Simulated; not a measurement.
# The cost of calculations on Al2H2O

Al2H2O has 5 atoms, and is taken here as neutral and with spin multiplicity 1. A run at the CCSD(T)/def2-TZVPP level (143 basis functions) took 4.2 s, on 2 threads of an Intel Xeon 6975P-C (Granite Rapids). Every run below took under ten seconds.

Neighbour distances: Al–Al 2.76 Å, Al–O 1.68 Å, Al–H 1.64 Å, O–H 0.95 Å. Single points, computed with an electronic-structure code. Settings: def2-TZVPP (143 functions). Each run used 2 threads of an Intel Xeon 6975P-C (Granite Rapids).
- PBE-D4: 0.55 s; energy −560.98220 hartree
- r²SCAN-D4: 1.1 s; energy −561.23106 hartree
- B3LYP-D4: 0.75 s; energy −561.38469 hartree
- PBE0-D4: 0.65 s; energy −561.02011 hartree, HOMO–LUMO gap 3.03 eV
- ωB97M-V: 2.0 s; energy −561.27375 hartree
- CCSD(T) (11 frozen orbitals): 4.2 s; energy −560.32604 hartree, correlation energy −0.41996 hartree

With matching settings and hardware, ωB97M-V took about 1.9 times as long as r²SCAN-D4, and CCSD(T) about 3.8 times. No ratio to r²SCAN-D4 is drawn for B3LYP-D4 or PBE0-D4, because of a very short run.

The CCSD(T) run was launched with `dft run in.yaml --threads 2 --pin off --events-out ev --progress --plain --max-ram 4352MiB`.

Each time is the wall time of a single run on a shared host, where other jobs can slow it. The program was a development build of December 2026, and later builds may differ in speed. Unless noted, its times include a search for a lower state from other starts. The results hold for the settings shown, and need not be converged.
